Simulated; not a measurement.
# Timings for C12H27O3P: PBE, PBE0 and more

C12H27O3P (SMILES CCCCCCCCCCCCP(=O)(O)O) has 43 atoms, and is taken here as neutral and with spin multiplicity 3, which need not be its ground state. A run at the PBE0-D4/def2-TZVP level (664 basis functions) took 18 s, on one NVIDIA H100 GPU and 2 threads of an AMD EPYC 7R13 (Zen 3). Every run below took under a minute.

Neighbour distances include: P–O 1.50 to 1.65 Å, C–P 1.81 Å, C–C 1.53 to 1.54 Å, O–H 0.98 Å. Single points, run with an electronic-structure code. Settings: unrestricted; no search from other starts; density fitting. Each one ran with one NVIDIA H100 GPU and 2 threads of an AMD EPYC 7R13 (Zen 3).

| Method | Basis | Energy (hartree) | Dipole (D) | Wall time | Notes |
| --- | --- | --- | --- | --- | --- |
| PBE-D4 | def2-TZVP (664 functions) | −1039.69189 | – | 19 s | started from an earlier run |
| B97M-V | def2-mTZVPP (462 functions) | −1040.49532 | 2.67 | 30 s | also forces |
| PBE0-D4 | def2-TZVP (664 functions) | −1039.77823 | – | 18 s |  |

No ratio to PBE-D4/def2-TZVP is drawn for B97M-V/def2-mTZVPP or PBE0-D4/def2-TZVP, since the runs differ in settings.

The PBE0-D4/def2-TZVP run was launched with `dft run in.yaml --threads 2 --pin off --events-out ev --progress --plain --max-ram 32768MiB --backend cuda --devices 0, --max-vram 18GiB`.

Each time is the wall time of a single run on a host shared with other jobs, which makes it rough. Other jobs may have used the GPU too. The program was a development build of December 2026, and later builds may differ in speed. The results hold for the settings shown, and need not be converged.
